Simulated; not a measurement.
Timings for MgH2O: HF and r²SCAN

MgH2O (SMILES [H].[OH][Mg]) has 4 atoms, and is taken here as neutral and with spin multiplicity 3, which need not be its ground state. A run at the r²SCAN-D4/def2-SVP level (42 basis functions) took 0.93 s, on 2 threads of an Arm Neoverse V2. Every run below took under ten seconds.

Neighbour distances: Mg–O 1.78 Å, O–H 0.95 Å. No bond of normal length joins MgHO and H, which come within 2.29 Å. Single points, computed with an electronic-structure code. Settings: unrestricted. Each run used 2 threads of an Arm Neoverse V2.

Method     Basis                    Energy (hartree)  Wall time  Notes
r²SCAN-D4  def2-SVP (42 functions)  −276.22271        0.93 s     no search from other starts
HF         STO-3G (16 functions)    −271.91040        0.08 s

No ratio is drawn from the two times, since the runs differ in settings.

The r²SCAN-D4/def2-SVP run was launched with:
    dft run input.yaml --threads 2 --pin off --max-ram 5220MiB --events-out events.jsonl --progress --plain --runs-dir runs

Times are wall-clock times, each measured once on a host shared with other jobs, which makes it rough. The program was a development build of December 2026, and later builds may differ in speed. Unless noted, its times include a search for a lower state from other starts. The results hold for the settings shown, and need not be converged.
